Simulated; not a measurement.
Timings for C2H4GaNS: LDA, CCSD(T) and more

C2H4GaNS has 9 atoms, and is taken here as neutral and with spin multiplicity 1. A run at the CCSD(T)/def2-TZVPP level (239 basis functions) needed 2.7 min, on 4 threads of an Arm Neoverse V1. Every run below took under five minutes.

Neighbour distances include: Ga–S 2.32 Å, Ga–N 2.26 Å, C–S 1.78 Å, C–N 1.25 to 1.53 Å. Single points, run with an electronic-structure code. Each one ran with 4 threads of an Arm Neoverse V1.

Method      Basis                       Energy (hartree)  Correlation energy (hartree)  HOMO–LUMO gap (eV)  Dipole (D)  Wall time  Notes
LDA         def2-TZVPP (239 functions)  −2450.84773       –                             1.93                –           1.4 s
revPBE-D4   def2-TZVPP (239 functions)  −2456.18813       –                             2.12                –           2.2 s
B97M-V      def2-TZVPP (239 functions)  −2455.93705       –                             2.65                –           11 s
r²SCAN-D4   def2-TZVPP (239 functions)  −2456.29711       –                             2.46                2.93        5.5 s      also forces
HSE06-D4    def2-TZVPP (239 functions)  −2455.85070       –                             3.47                –           3.7 s
PBE0-D4     def2-TZVPP (239 functions)  −2455.86630       –                             4.25                –           3.5 s
r²SCANh-D4  def2-TZVPP (239 functions)  −2456.27628       –                             3.27                –           6.0 s
B2PLYP      def2-TZVPP (239 functions)  −2455.80294       –                             –                   –           6.0 s      17 frozen orbitals
MP2         def2-QZVPP (450 functions)  −2454.55427       −1.21782                      –                   –           24 s       17 frozen orbitals
RPA@PBE     def2-TZVPP (239 functions)  −2454.67132       −1.46929                      –                   –           5.0 s      17 frozen orbitals
CCSD(T)     def2-TZVPP (239 functions)  −2454.27164       −0.99243                      –                   –           2.7 min    17 frozen orbitals

With matching settings and hardware, B2PLYP/def2-TZVPP took about 4.3 times as long as LDA/def2-TZVPP, RPA@PBE/def2-TZVPP about 3.6 times and CCSD(T)/def2-TZVPP about 120 times. No ratio to LDA/def2-TZVPP is drawn for r²SCAN-D4/def2-TZVPP or MP2/def2-QZVPP, since the runs differ in settings.

The CCSD(T)/def2-TZVPP run was launched with:
    dft run in.yaml --threads 4 --pin off --events-out ev --progress --plain --max-ram 10444MiB

Each time is the wall time of a single run on a host shared with other jobs, which makes it rough. The times of the program are those of a development build of December 2026. Unless noted, its times include a search for a lower state from other starts. The results hold for the settings shown, and need not be converged.
